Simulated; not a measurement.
# W14Zn: results and run times by method

The system is a supercell of composition W14Zn. A run at the r²SCAN level (15 atoms, 3×3×3 k mesh) took 9.8 s, on 8 threads of an Intel Xeon Platinum 8488C (Sapphire Rapids). Every run below took under ten seconds.

Cell: 15 atoms, edges of 6.368 Å, angles of 90°, 17.22 Å³ per atom. Single points with forces, computed with an electronic-structure code. Settings: a 3×3×3 k mesh; no spin polarisation. Hardware for each run: 8 threads of an Intel Xeon Platinum 8488C (Sapphire Rapids).

| Method | Basis | Gap (eV) | Largest force (eV/Å) | Wall time |
| --- | --- | --- | --- | --- |
| LDA | PAW (an earlier set), 420 eV | none | 0.194 | 4.3 s |
| PBEsol | PAW (an earlier set), 420 eV | none | 0.117 | 4.7 s |
| r²SCAN | PAW (an earlier set), 500 eV | none | 0.082 | 9.8 s |

No ratio to LDA is drawn for r²SCAN, since the runs differ in settings.

The r²SCAN run was launched with `dft run input.yaml --threads 8 --pin off --max-ram 18841MiB --backend cpu --events-out ev --progress --plain --runs-dir out`.

Times are wall-clock times, each measured once on a shared host, where other jobs can slow it. The program was a development build of December 2026, and later builds may differ in speed. Results belong to these settings; their convergence is not shown here.
